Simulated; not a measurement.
# SrZnSe2: results and run times by method

The system is a crystal of composition SrZnSe2. A run at the r²SCAN level (4 atoms, 8×8×8 k mesh) finished in 9.8 s, on 4 threads of an Arm Neoverse V2. Every run below took under ten seconds.

Cell: 4 atoms, space group R-3m, edges of 7.345 Å, angles of 33.7°, 27.18 Å³ per atom. Single points with forces, stress and bands on a path, computed with an electronic-structure code. Settings: an 8×8×8 k mesh; no spin polarisation. Each run used 4 threads of an Arm Neoverse V2.

| Method | Basis | Gap (eV) | Pressure (GPa) | Largest force (eV/Å) | Wall time |
| --- | --- | --- | --- | --- | --- |
| PBE | PAW, 420 eV | 0.82 | −3.8 | 0.008 | 3.6 s |
| r²SCAN | PAW, 500 eV | 1.40 | −5.0 | 0.001 | 9.8 s |

No cost ratio is given, since the runs differ in settings.

The r²SCAN run was launched with `dft run input.yaml --threads 4 --pin off --max-ram 3686MiB --backend cpu --events-out ev --progress --plain --runs-dir out`.

Times are wall-clock times, each measured once on a shared host, where other jobs can slow it. The program was a development build of December 2026, and later builds may differ in speed. Gaps are read on the k mesh, which can miss the band edges. Results belong to these settings; their convergence is not shown here.
